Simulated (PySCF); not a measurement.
# C5H7O at 4 levels of theory: results, times and hardware

C5H7O (SMILES [O-]C1=CCCC1) has 13 atoms, and is taken here with a charge of −1 and with spin multiplicity 1. A run at the PBE0-D3(BJ)/ma-def2-TZVP level (252 basis functions) needed 23 s in PySCF, on 1 thread of an Intel Xeon Platinum 8375C (Ice Lake). Every run below took under a minute.

Neighbour distances: C–O 1.26 Å, C–C 1.39 to 1.55 Å, C–H 1.09 to 1.12 Å. Single points, run with PySCF 2.14.0 (with in-house routines). Settings: ma-def2-TZVP (252 functions); density fitting. Hardware for each run: 1 thread of an Intel Xeon Platinum 8375C (Ice Lake).

| Method | Energy (hartree) | HOMO–LUMO gap (eV) | Wall time | Notes |
| --- | --- | --- | --- | --- |
| BLYP-D3(BJ) | −269.99086 | 1.54 | 46 s |  |
| OPBE | −269.96035 | 1.44 | 48 s |  |
| BHandHLYP | −269.90767 | 4.24 | 23 s |  |
| PBE0-D3(BJ) | −269.77008 | 3.05 | 23 s | also fields on a grid |

On like hardware and at like settings, BHandHLYP took about 0.49 times as long as BLYP-D3(BJ). A ratio under one can come from fewer iterations or a quieter host. No ratio to BLYP-D3(BJ) is drawn for PBE0-D3(BJ), since the runs differ in settings. The highest filled level lies above zero in at least one run, where the extra charge is then held only by the finite basis.

Each time is the wall time of a single run on a shared host, where other jobs can slow it. The results hold for the settings shown, and need not be converged.
